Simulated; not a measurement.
# How long does r²SCAN take for SiN3H3?

SiN3H3 (SMILES N=N[SiH]=N) has 7 atoms, and is taken here as neutral and with spin multiplicity 1. A run at the r²SCAN-D4/def2-SVP level (75 basis functions) needed 0.90 s, on 2 threads of an Arm Neoverse V2.

Neighbour distances: Si–N 1.61 to 1.76 Å, N–N 1.22 Å, Si–H 1.45 Å, N–H 1.01 to 1.04 Å. Single points, computed with an electronic-structure code. Each one ran with 2 threads of an Arm Neoverse V2.

| Method | Basis | Energy (hartree) | Wall time | Notes |
| --- | --- | --- | --- | --- |
| r²SCAN-D4 | def2-SVP (75 functions) | −455.11128 | 0.90 s | no search from other starts |
| HF | STO-3G (27 functions) | −448.39542 | 0.08 s |  |

No cost ratio is given, since the runs differ in settings.

The r²SCAN-D4/def2-SVP run was launched with `dft run input.yaml --threads 2 --pin off --max-ram 4350MiB --events-out events.jsonl --progress --plain --runs-dir runs`.

Times are wall-clock times, each measured once on a host shared with other jobs, which makes it rough. The program was a development build of December 2026, and later builds may differ in speed. Unless noted, its times include a search for a lower state from other starts. Results belong to these settings; their convergence is not shown here.
